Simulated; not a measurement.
What r²SCAN and CCSD(T) cost for C4H8O2Se

C4H8O2Se (SMILES C[Se]CCC(=O)O) has 15 atoms, and is taken here as neutral and with spin multiplicity 1. A run at the CCSD(T)/def2-SVP level (156 basis functions) finished in 49 s, on 4 threads of an Intel Xeon Platinum 8175M (Skylake). Every run below took under a minute.

Neighbour distances include: C–Se 1.95 to 1.96 Å, C–O 1.21 to 1.35 Å, C–C 1.51 to 1.52 Å, O–H 0.97 Å. Single points, computed with an electronic-structure code. Each run used 4 threads of an Intel Xeon Platinum 8175M (Skylake).

Method   Basis                       Energy (hartree)  Correlation energy (hartree)  Wall time  Notes
MP2      def2-TZVPP (346 functions)  −2707.26181       −1.41981                      14 s       15 frozen orbitals
CCSD(T)  def2-SVP (156 functions)    −2706.43031       −1.24428                      49 s       15 frozen orbitals

No ratio is drawn from the two times, since the runs differ in settings.

Another geometry was used too. Neighbour distances include: C–Se 1.96 to 1.98 Å, C–O 1.20 to 1.33 Å, C–C 1.51 to 1.52 Å, O–H 0.97 Å. Single point, computed with an electronic-structure code. Settings: def2-SVP (156 functions); no search from other starts. r²SCAN-D4 took 2.3 s on 4 threads of an Intel Xeon Platinum 8175M (Skylake). Result: energy −2708.56148 hartree.

The CCSD(T)/def2-SVP run was launched with:
    dft run input.yaml --threads 4 --pin off --max-ram 7830MiB --events-out events.jsonl --progress --plain --runs-dir runs

Times are wall-clock times, each measured once on a host shared with other jobs, which makes it rough. The program was a development build of December 2026, and later builds may differ in speed. Unless noted, its times include a search for a lower state from other starts. Results belong to these settings; their convergence is not shown here.
